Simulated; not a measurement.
# Timings for Pt2Si2: PBE, CCSD(T) and more

Pt2Si2 has 4 atoms, and is taken here as neutral and with spin multiplicity 1. A run at the CCSD(T)/def2-TZVP level (154 basis functions) finished in 57 s, on 4 threads of an Arm Neoverse V2, building on an earlier run. Every run below took under a minute.

Neighbour distances: Pt–Pt 2.54 Å, Pt–Si 2.20 Å, Si–Si 2.51 Å. Single points, computed with an electronic-structure code. Settings: def2-TZVP (154 functions); no search from other starts; core potential; started from an earlier run. Each one ran with 4 threads of an Arm Neoverse V2.

| Method | Energy (hartree) | Correlation energy (hartree) | HOMO–LUMO gap (eV) | Dipole (D) | Wall time | Notes |
| --- | --- | --- | --- | --- | --- | --- |
| LDA | −815.09554 | – | 0.17 | – | 0.85 s |  |
| PBE-D4 | −817.52756 | – | 0.22 | 0.78 | 1.7 s | also forces |
| r²SCAN-D4 | −817.75211 | – | 0.36 | – | 3.6 s |  |
| B3LYP-D4 | −817.82586 | – | 1.45 | – | 2.1 s |  |
| PBE0-D4 | −817.43866 | – | 1.74 | – | 1.9 s |  |
| CCSD(T) | −815.78088 | −1.12855 | – | – | 57 s | 10 frozen orbitals |

No ratio to PBE-D4 is drawn for the higher levels, since the runs differ in settings.

The CCSD(T) run was launched with `dft run in.yaml --threads 4 --pin off --events-out ev --progress --plain --max-ram 3916MiB`.

Each time is the wall time of a single run on a host shared with other jobs, which makes it rough. The program was a development build of December 2026, and later builds may differ in speed. Results belong to these settings; their convergence is not shown here.
